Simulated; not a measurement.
AlSi2HBrCl at 2 levels of theory: results, times and hardware

AlSi2HBrCl has 6 atoms, and is taken here as neutral and with spin multiplicity 3, which need not be its ground state. A run at the r²SCAN-D4/def2-SVP level (109 basis functions) needed 3.9 s, on 2 threads of an Intel Xeon Platinum 8375C (Ice Lake). Every run below took under ten seconds.

Neighbour distances include: Al–Br 2.31 Å, Al–Cl 2.05 Å, Si–Si 2.21 Å, Al–Si 2.52 Å. Single points, run with an electronic-structure code. Settings: unrestricted. Each run used 2 threads of an Intel Xeon Platinum 8375C (Ice Lake).

Method     Basis                     Energy (hartree)  Wall time  Notes
r²SCAN-D4  def2-SVP (109 functions)  −3855.56090       3.9 s      no search from other starts
HF         STO-3G (55 functions)     −3810.07933       3.9 s

No cost ratio is given, since the runs differ in settings.

The r²SCAN-D4/def2-SVP run was launched with:
    dft run input.yaml --threads 2 --pin off --max-ram 4350MiB --events-out events.jsonl --progress --plain --runs-dir runs

Each time is the wall time of a single run on a host shared with other jobs, which makes it rough. The program was a development build of December 2026, and later builds may differ in speed. Unless noted, its times include a search for a lower state from other starts. Results belong to these settings; their convergence is not shown here.
